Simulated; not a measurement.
# The cost of calculations on CH2GaNS

CH2GaNS has 6 atoms, and is taken here as neutral and with spin multiplicity 1. A run at the CCSD(T)/def2-TZVPP level (180 basis functions) took 20 s, on 4 threads of an Intel Xeon Platinum 8488C (Sapphire Rapids), building on an earlier run.

Neighbour distances: Ga–N 1.84 Å, C–S 1.58 Å, C–N 1.20 Å, Ga–H 1.55 Å. Single points, run with an electronic-structure code. Settings: no search from other starts. Each run used 4 threads of an Intel Xeon Platinum 8488C (Sapphire Rapids).

| Method | Basis | Energy (hartree) | Correlation energy (hartree) | HOMO–LUMO gap (eV) | Wall time | Notes |
| --- | --- | --- | --- | --- | --- | --- |
| BLYP-D4 | def2-TZVP (159 functions) | −2417.22873 | – | 2.95 | 0.95 s | started from an earlier run |
| revPBE-D4 | def2-TZVP (159 functions) | −2416.94687 | – | 3.09 | 0.75 s | started from an earlier run |
| r²SCAN-D4 | def2-TZVP (159 functions) | −2417.08015 | – | 3.53 | 1.6 s | started from an earlier run |
| HF | 6-31G (62 functions) | −2413.85470 | – | 9.93 | 0.30 s |  |
| B3LYP-D4 | def2-TZVP (159 functions) | −2417.24510 | – | 4.40 | 1.0 s | started from an earlier run |
| LC-ωPBE | def2-TZVP (159 functions) | −2416.72144 | – | 9.37 | 1.1 s | started from an earlier run |
| PBE0-D4 | def2-TZVP (159 functions) | −2416.66547 | – | 4.88 | 1.1 s | started from an earlier run |
| PBE-QIDH | def2-TZVP (159 functions) | −2416.21780 | – | – | 1.9 s | 16 frozen orbitals; started from an earlier run |
| MP2 | def2-TZVP (159 functions) | −2415.05356 | −0.72844 | – | 1.2 s | 16 frozen orbitals; started from an earlier run |
| RPA@PBE | def2-TZVP (159 functions) | −2415.40570 | −1.14892 | – | 1.5 s | 16 frozen orbitals; started from an earlier run |
| CCSD(T) | def2-TZVPP (180 functions) | −2415.11369 | −0.78828 | – | 20 s | 16 frozen orbitals; started from an earlier run |

No ratio to BLYP-D4/def2-TZVP is drawn for the higher levels, because of different settings or a start from an earlier run.

The CCSD(T)/def2-TZVPP run was launched with `dft run in.yaml --threads 4 --pin off --events-out ev --progress --plain --max-ram 3916MiB`.

Each time is the wall time of a single run on a shared host, where other jobs can slow it. The program was a development build of December 2026, and later builds may differ in speed. The results hold for the settings shown, and need not be converged.
